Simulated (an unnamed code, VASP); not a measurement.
# Ba3Al: results and run times by method

The system is a crystal of composition Ba3Al. A relaxation of cell and atoms at the r²SCAN level (4 atoms, 4×4×4 k mesh) took 25 s in the unnamed code, on 1 thread of an Arm Neoverse V2.

Starting cell: 4 atoms, space group Fm-3m, edges of 5.362 Å, angles of 60°, 27.25 Å³ per atom. Relaxation of cell and atoms, computed with the unnamed code. Settings: plane waves to 500 eV with PAW; a 4×4×4 k mesh; no spin polarisation. r²SCAN took 25 s on 1 thread of an Arm Neoverse V2. Result: relaxed volume 41.37 Å³/atom, no gap.

Another cell: 4 atoms, space group Fm-3m, edges of 6.194 Å, angles of 60°, 42.00 Å³ per atom. Single point, run with VASP 6.6.1. Settings: plane waves to 500 eV with PAW (Al, Ba_sv); an 8×8×8 k mesh; no spin polarisation; PBE. Result: no gap, pressure 0.4 GPa.

The r²SCAN run was launched with `dft run input.yaml --threads 1 --pin off --max-ram 2560MiB --backend cpu --events-out ev --progress --plain --runs-dir out`.

Times are wall-clock times, each measured once on a host shared with other jobs, which makes it rough. The times of the unnamed code are those of a development build of December 2026. Results belong to these settings; their convergence is not shown here.
